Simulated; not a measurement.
# How long does CCSD(T) take for CH3BrI?

CH3BrI has 6 atoms, and is taken here with a charge of −1 and with spin multiplicity 1. A run at the CCSD(T)/def2-TZVPPD level (204 basis functions) finished in 24 s, on 4 threads of a virtual AMD Turin. Every run below took under a minute.

Neighbour distances: C–I 2.60 Å, C–H 1.07 Å. No bond of normal length joins CH3I and Br, which come within 2.51 Å. The geometry comes from a search for a transition state. Single points, run with an electronic-structure code. Settings: core potential. Hardware for each run: 4 threads of a virtual AMD Turin.

| Method | Basis | Energy (hartree) | Correlation energy (hartree) | HOMO–LUMO gap (eV) | Wall time | Notes |
| --- | --- | --- | --- | --- | --- | --- |
| BLYP-D4 | def2-TZVPPD (204 functions) | −2911.84130 | – | – | 1.1 s |  |
| PBE-D4 | def2-TZVPPD (204 functions) | −2911.42983 | – | – | 1.1 s |  |
| B97M-V | def2-TZVPPD (204 functions) | −2911.39846 | – | – | 3.4 s |  |
| r²SCAN-D4 | def2-TZVPPD (204 functions) | −2911.95881 | – | – | 1.6 s |  |
| B3LYP-D4 | def2-TZVPPD (204 functions) | −2912.02160 | – | – | 1.9 s |  |
| PBE0-D4 | def2-TZVPPD (204 functions) | −2911.54613 | – | 4.92 | 1.8 s |  |
| ωB97M-V | def2-TZVPPD (204 functions) | −2911.68332 | – | – | 3.3 s |  |
| PBE-QIDH | def2-TZVPPD (204 functions) | −2911.07374 | – | – | 3.3 s | 14 frozen orbitals |
| MP2 | def2-QZVPPD (351 functions) | −2910.29877 | −1.47502 | – | 8.5 s | 14 frozen orbitals |
| RPA@PBE | def2-TZVPPD (204 functions) | −2910.11157 | −1.38510 | – | 3.0 s | 14 frozen orbitals |
| CCSD(T) | def2-TZVPPD (204 functions) | −2909.76851 | −0.99593 | – | 24 s | 14 frozen orbitals |

On like hardware and at like settings, PBE-QIDH/def2-TZVPPD took about 3.1 times as long as PBE-D4/def2-TZVPPD, RPA@PBE/def2-TZVPPD about 2.8 times and CCSD(T)/def2-TZVPPD about 22 times. No ratio to PBE-D4/def2-TZVPPD is drawn for MP2/def2-QZVPPD, since the runs differ in settings.

The CCSD(T)/def2-TZVPPD run was launched with `dft run in.yaml --threads 4 --pin off --events-out ev --progress --plain --max-ram 9574MiB`.

Times are wall-clock times, each measured once on a shared host, where other jobs can slow it. The program was a development build of December 2026, and later builds may differ in speed. Unless noted, its times include a search for a lower state from other starts. The results hold for the settings shown, and need not be converged.
